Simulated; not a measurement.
# C20H60Si9 at 2 levels of theory: results, times and hardware

C20H60Si9 has 89 atoms, and is taken here with a charge of +1 and with spin multiplicity 2. A run at the PBE0-D4/def2-TZVP level (1313 basis functions) needed 24 s, on one NVIDIA H100 GPU and 4 threads of an AMD EPYC 7R13 (Zen 3). Every run below took under a minute.

Neighbour distances: Si–Si 2.36 to 2.37 Å, Si–C 1.90 to 1.92 Å, C–H 1.11 Å. Single points, computed with an electronic-structure code. Settings: def2-TZVP (1313 functions); unrestricted; no search from other starts; density fitting. Each one ran with one NVIDIA H100 GPU and 4 threads of an AMD EPYC 7R13 (Zen 3).
- PBE-D4 (started from an earlier run): 12 s; energy −3401.69095 hartree
- PBE0-D4: 24 s; energy −3402.08917 hartree

No ratio is drawn from the two times, since the runs differ in settings.

The PBE0-D4 run was launched with `dft run in.yaml --threads 4 --pin off --events-out ev --progress --plain --max-ram 46080MiB --backend cuda --devices 0, --max-vram 37GiB`.

Each time is the wall time of a single run on a host shared with other jobs, which makes it rough. Other jobs may have used the GPU too. The times of the program are those of a development build of December 2026. The results hold for the settings shown, and need not be converged.
